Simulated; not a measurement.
# C2H9NOSiZn at 11 levels of theory: results, times and hardware

C2H9NOSiZn (SMILES C[N](C)[Zn][O][SiH3]) has 15 atoms, and is taken here as neutral and with spin multiplicity 1. A run at the CCSD(T)/def2-TZVPP level (356 basis functions) took 16 s, on one NVIDIA H100 GPU and 2 threads of an AMD EPYC 7R13 (Zen 3). Every run below took under a minute.

Neighbour distances include: Zn–O 1.76 Å, Zn–N 1.80 Å, Si–O 1.62 Å, C–N 1.44 Å. Single points, run with an electronic-structure code. Each run used one NVIDIA H100 GPU and 2 threads of an AMD EPYC 7R13 (Zen 3).

| Method | Basis | Energy (hartree) | Correlation energy (hartree) | HOMO–LUMO gap (eV) | Dipole (D) | Wall time | Notes |
| --- | --- | --- | --- | --- | --- | --- | --- |
| BLYP-D4 | def2-TZVPP (356 functions) | −2280.65895 | – | 3.02 | – | 2.9 s |  |
| revPBE-D4 | def2-TZVPP (356 functions) | −2280.41233 | – | 3.10 | – | 2.9 s |  |
| B97M-V | def2-TZVPP (356 functions) | −2280.17139 | – | 3.36 | – | 4.3 s |  |
| r²SCAN-D4 | def2-TZVPP (356 functions) | −2280.47741 | – | 3.54 | 2.10 | 3.9 s | also forces |
| HSE06-D4 | def2-TZVPP (356 functions) | −2280.00283 | – | 4.39 | – | 3.2 s |  |
| PBE0-D4 | def2-TZVPP (356 functions) | −2280.02313 | – | 5.16 | – | 3.1 s |  |
| ωB97X-V | def2-TZVPP (356 functions) | −2280.35602 | – | 9.45 | – | 6.5 s |  |
| B2PLYP | def2-TZVPP (356 functions) | −2280.06690 | – | – | – | 4.6 s | 18 frozen orbitals |
| MP2 | def2-QZVPP (668 functions) | −2278.77022 | −1.53980 | – | – | 5.5 s | 18 frozen orbitals |
| RPA@PBE | def2-TZVPP (356 functions) | −2279.24685 | −2.18143 | – | – | 4.0 s | 18 frozen orbitals |
| CCSD(T) | def2-TZVPP (356 functions) | −2278.65648 | −1.48884 | – | – | 16 s | 18 frozen orbitals |

No ratio to BLYP-D4/def2-TZVPP is drawn for the higher levels, because of different settings or a GPU on a shared host. A busy host probably lengthened several of these runs.

The CCSD(T)/def2-TZVPP run was launched with `dft run in.yaml --threads 2 --pin off --events-out ev --progress --plain --max-ram 22528MiB --backend cuda --devices 0, --max-vram 18GiB`.

Times are wall-clock times, each measured once on a host shared with other jobs, which makes it rough. Other jobs may have used the GPU too. The times of the program are those of a development build of December 2026. Unless noted, its times include a search for a lower state from other starts. Results belong to these settings; their convergence is not shown here.
